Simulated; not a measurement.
# Timings for C6H7NO: r²SCAN, CCSD(T) and more

C6H7NO (SMILES NC1=C(C=O)CC=C1) has 15 atoms, and is taken here as neutral and with spin multiplicity 1. A run at the CCSD(T)/def2-SVP level (147 basis functions) took 1.9 min, on 2 threads of an Intel Xeon at 2.5 GHz (Skylake/Cascade Lake). Every run below took under five minutes.

Neighbour distances include: C–O 1.24 Å, C–N 1.34 Å, C–C 1.35 to 1.51 Å, N–H 1.01 to 1.02 Å. Single points, run with an electronic-structure code. Each run used 2 threads of an Intel Xeon at 2.5 GHz (Skylake/Cascade Lake).

| Method | Basis | Energy (hartree) | Correlation energy (hartree) | Wall time | Notes |
| --- | --- | --- | --- | --- | --- |
| MP2 | def2-TZVPP (346 functions) | −362.09576 | −1.38998 | 52 s | 8 frozen orbitals |
| CCSD(T) | def2-SVP (147 functions) | −361.52696 | −1.22814 | 1.9 min | 8 frozen orbitals |

No ratio is drawn from the two times, since the runs differ in settings.

Another geometry was used too. Neighbour distances include: C–O 1.22 Å, C–N 1.36 Å, C–C 1.34 to 1.50 Å, N–H 1.01 Å. Single point, computed with an electronic-structure code. Settings: def2-SVP (147 functions); no search from other starts. r²SCAN-D4 took 6.9 s on 2 threads of an Intel Xeon at 2.5 GHz (Skylake/Cascade Lake). Result: energy −362.33059 hartree, HOMO–LUMO gap 3.17 eV.

The CCSD(T)/def2-SVP run was launched with `dft run input.yaml --threads 2 --pin off --max-ram 5220MiB --events-out events.jsonl --progress --plain --runs-dir runs`.

Times are wall-clock times, each measured once on a host shared with other jobs, which makes it rough. The program was a development build of December 2026, and later builds may differ in speed. Unless noted, its times include a search for a lower state from other starts. Results belong to these settings; their convergence is not shown here.
